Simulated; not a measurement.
# What r²SCAN and HSE06 cost for Mg8Ga11Al5O32

The system is a periodic cell of composition Mg8Ga11Al5O32. A run at the HSE06 level (56 atoms, 1×1×1 k mesh) took 91 s, on 7 threads of an Arm Neoverse V2. Every run below took under five minutes.

Cell: 56 atoms, space group P1, edges of 8.282 Å, angles of 90°, 10.14 Å³ per atom. Single points with forces, populations and analysis of states, computed with an electronic-structure code. Settings: a 1×1×1 k mesh; no spin polarisation. Hardware for each run: 7 threads of an Arm Neoverse V2.

| Method | Basis | Gap (eV) | Largest force (eV/Å) | Wall time |
| --- | --- | --- | --- | --- |
| r²SCAN | PAW, 500 eV | 4.45 | 0.123 | 12 s |
| HSE06 | PAW, 420 eV | 5.49 | 0.174 | 91 s |

No ratio is drawn from the two times, since the runs differ in settings.

The HSE06 run was launched with `dft run in.yaml --threads 7 --pin off --max-ram 13300MiB --runs-dir r --events-out ev --progress --plain`.

Times are wall-clock times, each measured once on a host shared with other jobs, which makes it rough. The program was a development build of December 2026, and later builds may differ in speed. Gaps are read on the k mesh, which can miss the band edges. The 1×1×1 mesh is coarse, and a denser one would cost more. Results belong to these settings; their convergence is not shown here.
